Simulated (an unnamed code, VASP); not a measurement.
# What PBEsol and B3LYP cost for TiAs

The system is a crystal of composition TiAs. A relaxation of cell and atoms at the B3LYP level (2 atoms, 4×4×4 k mesh) took 70 s in the unnamed code, on 2 threads of an AMD EPYC (Zen 3).

Starting cell: 2 atoms, space group Pm-3m, edges of 3.195 Å, angles of 90°, 16.30 Å³ per atom. Relaxations of cell and atoms, computed with the unnamed code. Settings: plane waves to 420 eV with PAW; no spin polarisation.

| Method | k mesh | Relaxed volume (Å³/atom) | Gap (eV) | Wall time | Hardware |
| --- | --- | --- | --- | --- | --- |
| PBEsol | 8×8×8 | 15.61 | none | 7.7 s | 2 threads, Intel Xeon at 2.7 GHz |
| B3LYP | 4×4×4 | 16.60 | none | 70 s | 2 threads, AMD EPYC (Zen 3) |
| HSE06 | 4×4×4 | 15.93 | none | 50 s | 1 × NVIDIA H100 + 2 threads, AMD EPYC 7R13 (Zen 3) |
| PBE0 | 4×4×4 | 15.87 | none | 85 s | 2 threads, Intel Xeon at 2.7 GHz |

No ratio to PBEsol is drawn for B3LYP, HSE06 or PBE0, since the runs differ in hardware or settings.

Starting cell: 2 atoms, space group Pm-3m, edges of 3.344 Å, angles of 90°, 18.69 Å³ per atom. Relaxation of cell and atoms, run with VASP 6.6.1. Settings: plane waves to 550 eV with PAW (As, Ti_sv); a 10×10×10 k mesh; no spin polarisation. r²SCAN result: relaxed volume 16.19 Å³/atom, no gap.

The B3LYP run was launched with `dft run input.yaml --threads 2 --pin off --max-ram 5632MiB --backend cpu --events-out ev --progress --plain --runs-dir out`.

Times are wall-clock times, each measured once on a host shared with other jobs, which makes it rough. Other jobs may have used the GPU too. The times of the unnamed code are those of a development build of December 2026. The 4×4×4 mesh is coarse, and a denser one would cost more. The results hold for the settings shown, and need not be converged.
